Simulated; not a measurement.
# CH8GeO: results and run times by method

CH8GeO has 11 atoms, and is taken here as neutral and with spin multiplicity 1. A geometry optimisation at the B3LYP-D4/def2-mTZVP level (103 basis functions) needed 68 s, on 2 threads of an Intel Xeon Platinum 8259CL (Cascade Lake).

Neighbour distances at the start include: Ge–O 1.78 Å, C–O 1.42 Å, Ge–H 1.53 to 1.54 Å, C–H 1.09 to 1.10 Å. No bond of normal length joins CH6GeO and H2, which come within 2.22 Å. Geometry optimisation, run with an electronic-structure code. Settings: def2-mTZVP (103 functions). B3LYP-D4 took 68 s on 2 threads of an Intel Xeon Platinum 8259CL (Cascade Lake). Result: energy −2195.20919 hartree, dipole 1.42 D.

Neighbour distances at the start include: Ge–O 1.84 Å, C–O 1.41 Å, Ge–H 1.55 to 1.56 Å, C–H 1.12 Å. No bond of normal length joins CH6GeO and H2, which come within 2.27 Å. Geometry optimisation, computed with an electronic-structure code. Settings: def2-SVP (100 functions). PBE-D4 took 34 s on 2 threads of an Intel Xeon Platinum 8488C (Sapphire Rapids). Result: energy −2194.28840 hartree, dipole 1.56 D.

The B3LYP-D4/def2-mTZVP run was launched with `dft run input.yaml --threads 2 --pin off --max-ram 3072MiB --backend cpu --events-out ev --progress --plain --runs-dir out`.

Each time is the wall time of a single run on a host shared with other jobs, which makes it rough. The times of the program are those of a development build of December 2026. Unless noted, its times include a search for a lower state from other starts. The results hold for the settings shown, and need not be converged.
